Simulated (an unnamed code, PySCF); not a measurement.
# C4H5BCl2: results and run times by method

C4H5BCl2 (SMILES CC#CCB(Cl)Cl) has 12 atoms, and is taken here as neutral and with spin multiplicity 1. An NMR calculation at the PBE0/pcSseg-1 level (158 basis functions) finished in 15 s in PySCF, on 1 thread of an Arm Neoverse V1.

Neighbour distances: B–Cl 1.74 to 1.75 Å, C–C 1.21 to 1.45 Å, B–C 1.57 Å, C–H 1.10 to 1.11 Å. NMR calculations, computed with PySCF 2.14.0 (with in-house routines). Settings: pcSseg-1 (158 functions); density fitting. Hardware for each run: 1 thread of an Arm Neoverse V1.

| Method | Mean C shielding (ppm) | Mean H shielding (ppm) | HOMO–LUMO gap (eV) | Wall time |
| --- | --- | --- | --- | --- |
| B97-D | 134.9 | 29.25 | 3.92 | 20 s |
| KT2 | 139.6 | 28.97 | 3.80 | 21 s |
| B97-2 | 138.0 | 29.28 | 5.69 | 15 s |
| PBE0 | 137.4 | 29.18 | 5.94 | 15 s |
| mPW1PW91 | 136.6 | 29.23 | 5.96 | 15 s |

On like hardware and at like settings, PBE0 took about 0.73 times as long as B97-D. A ratio under one can come from fewer iterations or a quieter host.

Another geometry was used too. Neighbour distances: B–Cl 1.72 Å, C–C 1.20 to 1.46 Å, B–C 1.60 Å, C–H 1.09 Å. Single point, computed with the unnamed code. Settings: def2-SVP (131 functions); no search from other starts. r²SCAN-D4 result: energy −1100.12574 hartree.

The r²SCAN-D4/def2-SVP run was launched with `dft run input.yaml --threads 4 --pin off --max-ram 7830MiB --events-out events.jsonl --progress --plain --runs-dir runs`.

Each time is the wall time of a single run on a shared host, where other jobs can slow it. The results hold for the settings shown, and need not be converged.
